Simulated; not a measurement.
# Timings for ScF6: PBE, CCSD(T) and more

ScF6 has 7 atoms, and is taken here with a charge of −3 and with spin multiplicity 1. A run at the CCSD(T)/def2-SVPD level (172 basis functions) finished in 94 s, on 4 threads of an Intel Xeon at 2.7 GHz, building on an earlier run.

Neighbour distances: Sc–F 2.08 Å. Single points, run with an electronic-structure code. Settings: no search from other starts. Each one ran with 4 threads of an Intel Xeon at 2.7 GHz.

| Method | Basis | Energy (hartree) | Correlation energy (hartree) | HOMO–LUMO gap (eV) | Wall time | Notes |
| --- | --- | --- | --- | --- | --- | --- |
| PBE-D4 | def2-TZVPD (288 functions) | −1359.42941 | – | 2.39 | 2.9 s | started from an earlier run |
| r²SCAN-D4 | def2-TZVPD (288 functions) | −1359.92786 | – | 3.02 | 4.5 s | started from an earlier run |
| HF | 6-31G (81 functions) | −1356.33076 | – | 12.86 | 0.76 s |  |
| BHLYP-D4 | def2-TZVPD (288 functions) | −1359.97361 | – | 6.61 | 6.5 s | started from an earlier run |
| HSE06-D4 | def2-TZVPD (288 functions) | −1359.39906 | – | 3.90 | 5.5 s | started from an earlier run |
| LC-ωPBE | def2-TZVPD (288 functions) | −1359.72244 | – | 7.98 | 4.3 s | started from an earlier run |
| MP2 | def2-TZVPD (288 functions) | −1358.65939 | −1.90037 | – | 9.0 s | 11 frozen orbitals; started from an earlier run |
| RPA@PBE | def2-TZVPD (288 functions) | −1359.43774 | −2.82572 | – | 13 s | 11 frozen orbitals; started from an earlier run |
| CCSD(T) | def2-SVPD (172 functions) | −1357.52141 | −1.55296 | – | 94 s | 11 frozen orbitals; started from an earlier run |

No ratio to PBE-D4/def2-TZVPD is drawn for the higher levels, because of different settings or a start from an earlier run. The highest filled level lies above zero in at least one run, where the extra charge is then held only by the finite basis.

The CCSD(T)/def2-SVPD run was launched with `dft run in.yaml --threads 4 --pin off --events-out ev --progress --plain --max-ram 4787MiB`.

Times are wall-clock times, each measured once on a host shared with other jobs, which makes it rough. The times of the program are those of a development build of December 2026. Results belong to these settings; their convergence is not shown here.
